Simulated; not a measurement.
# SiO2: results and run times by method

The system is a crystal of composition SiO2. A run at the G₀W₀@PBEsol level (12 atoms, 4×4×4 k mesh) needed 37 s, on one NVIDIA H100 GPU and 2 threads of an AMD EPYC 7R13 (Zen 3). Every run below took under five minutes.

Cell: 12 atoms, space group Fddd, edges of 8.744, 7.732 and 5.274 Å, angles of 82.2°, 61.2° and 36.7°, 13.66 Å³ per atom. Single points, run with an electronic-structure code. Settings: a 4×4×4 k mesh; no spin polarisation.

| Method | Basis | Gap (eV) | Pressure (GPa) | Largest force (eV/Å) | Wall time | Hardware | Notes |
| --- | --- | --- | --- | --- | --- | --- | --- |
| PBE | PAW, 420 eV | 5.78 | 5.0 | 0.366 | 3.1 s | 4 threads, Arm Neoverse V2 | also forces, stress and fields on a grid |
| r²SCAN | PAW, 500 eV | 6.39 | 0.1 | 0.065 | 8.7 s | 2 threads, Intel Xeon 6975P-C (Granite Rapids) | also forces and stress |
| HSE06 | PAW, 420 eV | 7.58 | 0.1 | 0.063 | 63 s | 1 × NVIDIA H100 + 2 threads, AMD EPYC 7R13 (Zen 3) | also forces, stress and bands on a path |
| PBE0 | PAW, 420 eV | 8.35 | 0.0 | 0.064 | 54 s | 1 × NVIDIA H100 + 2 threads, AMD EPYC 7R13 (Zen 3) | also forces, stress, bands on a path and fields on a grid |
| G₀W₀@PBEsol | PAW, 420 eV | 8.56 | – | – | 37 s | 1 × NVIDIA H100 + 2 threads, AMD EPYC 7R13 (Zen 3) | 317 empty bands; screening to 90 eV; contour deformation |

No ratio to PBE is drawn for the higher levels, since the runs differ in hardware and settings. The gap is 1.80 eV wider with HSE06 than with PBE. The 8.56 eV of G₀W₀@PBEsol is a quasiparticle gap; its starting point has 5.69 eV.

The starting cell is the same as above. Relaxations of cell and atoms, run with an electronic-structure code. Settings: a 7×7×7 k mesh; no spin polarisation. Each run used 4 threads of an Arm Neoverse V2.

| Method | Basis | Relaxed volume (Å³/atom) | Gap (eV) | Wall time |
| --- | --- | --- | --- | --- |
| PBE-D3(BJ) | PAW, 420 eV | 13.83 | 5.68 | 51 s |
| r²SCAN | PAW, 500 eV | 13.65 | 6.40 | 68 s |

No ratio is drawn from the two times, since the runs differ in settings.

The r²SCAN (relaxation) run was launched with `dft run input.yaml --threads 4 --pin off --max-ram 11264MiB --backend cpu --events-out ev --progress --plain --runs-dir out`.

Each time is the wall time of a single run on a shared host, where other jobs can slow it. Other jobs may have used the GPU too. The times of the program are those of a development build of December 2026. Gaps are read on the k mesh, which can miss the band edges. The results hold for the settings shown, and need not be converged.
